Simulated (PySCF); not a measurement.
# Timings for C5H11: OPBE, PBE0 and more

C5H11 (SMILES CC[CH-]CC) has 16 atoms, and is taken here with a charge of −1 and with spin multiplicity 1. A run at the PBE0-D3(BJ)/ma-def2-TZVP level (241 basis functions) finished in 14 s in PySCF, on 1 thread of an Arm Neoverse V2. Every run below took under a minute.

Neighbour distances: C–C 1.50 to 1.53 Å, C–H 1.10 to 1.14 Å. Single points, run with PySCF 2.14.0 (with in-house routines). Settings: ma-def2-TZVP (241 functions); density fitting. Each run used 1 thread of an Arm Neoverse V2.

| Method | Energy (hartree) | HOMO–LUMO gap (eV) | Wall time |
| --- | --- | --- | --- |
| OPBE | −197.08097 | 0.67 | 27 s |
| M06-L | −197.12847 | 1.00 | 52 s |
| PBE0-D3(BJ) | −196.92179 | 1.99 | 14 s |

With matching settings and hardware, PBE0-D3(BJ) took about 0.51 times as long as OPBE. A ratio under one can come from fewer iterations or a quieter host. No ratio to OPBE is drawn for M06-L, since the runs differ in settings. The highest filled level lies above zero in at least one run, where the extra charge is then held only by the finite basis.

Each time is the wall time of a single run on a shared host, where other jobs can slow it. Results belong to these settings; their convergence is not shown here.
